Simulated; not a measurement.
Timings for C2H5FO2: PBE and PBE0

C2H5FO2 has 10 atoms, and is taken here as neutral and with spin multiplicity 1. A geometry optimisation at the PBE0-D4/def2-SVPD level (149 basis functions) needed 3.0 min, on 1 thread of an Intel Xeon at 2.5 GHz (Skylake/Cascade Lake).

Neighbour distances at the start: C–O 1.22 to 1.45 Å, F–H 0.96 Å, C–H 1.10 to 1.11 Å. No bond of normal length joins HF and C2H4O2, which come within 1.64 Å. Geometry optimisations, run with an electronic-structure code. Settings: def2-SVPD (149 functions). Each run used 1 thread of an Intel Xeon at 2.5 GHz (Skylake/Cascade Lake).

Method   Energy (hartree)  Dipole (D)  Wall time
PBE-D4   −328.95638        3.98        85 s
PBE0-D4  −328.95537        3.99        3.0 min

No cost ratio is given, because of possibly different numbers of steps.

The PBE0-D4 run was launched with:
    dft run input.yaml --threads 1 --pin off --max-ram 2560MiB --backend cpu --events-out ev --progress --plain --runs-dir out

Each time is the wall time of a single run on a host shared with other jobs, which makes it rough. The program was a development build of December 2026, and later builds may differ in speed. Unless noted, its times include a search for a lower state from other starts. Results belong to these settings; their convergence is not shown here.
